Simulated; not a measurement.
# What PBE and G₀W₀@PBE cost for YTlS2

The system is a crystal of composition YTlS2. A run at the G₀W₀@PBE level (4 atoms, 4×4×4 k mesh) needed 28 min, on 2 threads of an Arm Neoverse V1.

Cell: 4 atoms, space group R-3m, edges of 7.840 Å, angles of 29.7°, 26.20 Å³ per atom. Single points with forces and stress, run with an electronic-structure code. Settings: no spin polarisation.
- PBE (plane waves to 420 eV with PAW; 6×6×6 mesh): 3.7 s on 1 thread of an Arm Neoverse V2; gap 1.51 eV, pressure 0.6 GPa, largest force 0.009 eV/Å
- r²SCAN (plane waves to 500 eV with PAW; 7×7×7 mesh; also bands on a path, DOS, Bader charges, populations, fields on a grid and field gradients): 62 s on 1 thread of an Intel Xeon Platinum 8259CL (Cascade Lake); gap 1.92 eV, pressure 0.1 GPa, largest force 0.007 eV/Å
- r²SCAN (plane waves to 500 eV with PAW; 9×9×9 mesh; also Bader charges and fields on a grid): 54 s on 1 thread of an Arm Neoverse V1; gap 1.87 eV, pressure 0.1 GPa, largest force 0.007 eV/Å

No ratio to PBE is drawn for r²SCAN (7×7×7 mesh) or r²SCAN (9×9×9 mesh), since the runs differ in hardware and settings.

Another cell: 4 atoms, space group R-3m, edges of 7.850 Å, angles of 29.7°, 26.24 Å³ per atom. Single points, run with an electronic-structure code. Settings: plane waves to 420 eV with PAW; a 4×4×4 k mesh; no spin polarisation. Each run used 2 threads of an Arm Neoverse V1.
- G₀W₀@HSE06 (394 empty bands; screening to 140 eV; contour deformation): 15 min; gap 2.49 eV
- G₀W₀@LDA (394 empty bands; screening to 140 eV; contour deformation): 7.3 min; gap 2.18 eV
- G₀W₀@PBE (725 empty bands; screening to 210 eV; contour deformation): 28 min; gap 2.26 eV

No ratio to G₀W₀@HSE06 is drawn for G₀W₀@PBE, because of possibly different loads on the hosts. The 2.49 eV of G₀W₀@HSE06 is a quasiparticle gap; its starting point has 2.07 eV.

The G₀W₀@PBE run was launched with `dft run input.yaml --threads 2 --pin off --max-ram 3686MiB --backend cpu --events-out ev --progress --plain --runs-dir out`.

Times are wall-clock times, each measured once on a shared host, where other jobs can slow it. The times of the program are those of a development build of December 2026. Gaps are read on the k mesh, which can miss the band edges. The results hold for the settings shown, and need not be converged.
